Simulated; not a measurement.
How long does r²SCAN take for AlBSnH5O?

AlBSnH5O (SMILES B[O][Al][SnH3]) has 9 atoms, and is taken here as neutral and with spin multiplicity 2. A run at the r²SCAN-D4/def2-SVP level (97 basis functions) took 3.9 s, on 2 threads of an Arm Neoverse V2.

Neighbour distances include: Al–Sn 2.62 Å, Al–O 1.67 Å, B–O 1.34 Å, Sn–H 1.81 to 1.89 Å. Single points, computed with an electronic-structure code. Settings: unrestricted. Hardware for each run: 2 threads of an Arm Neoverse V2.

Method     Basis                    Energy (hartree)  Wall time  Notes
r²SCAN-D4  def2-SVP (97 functions)  −559.63247        3.9 s      no search from other starts; core potential
HF         STO-3G (51 functions)    −6303.40582       0.73 s

No ratio is drawn from the two times, since the runs differ in settings.

The r²SCAN-D4/def2-SVP run was launched with:
    dft run input.yaml --threads 2 --pin off --max-ram 4350MiB --events-out events.jsonl --progress --plain --runs-dir runs

Times are wall-clock times, each measured once on a shared host, where other jobs can slow it. The program was a development build of December 2026, and later builds may differ in speed. Unless noted, its times include a search for a lower state from other starts. Results belong to these settings; their convergence is not shown here.
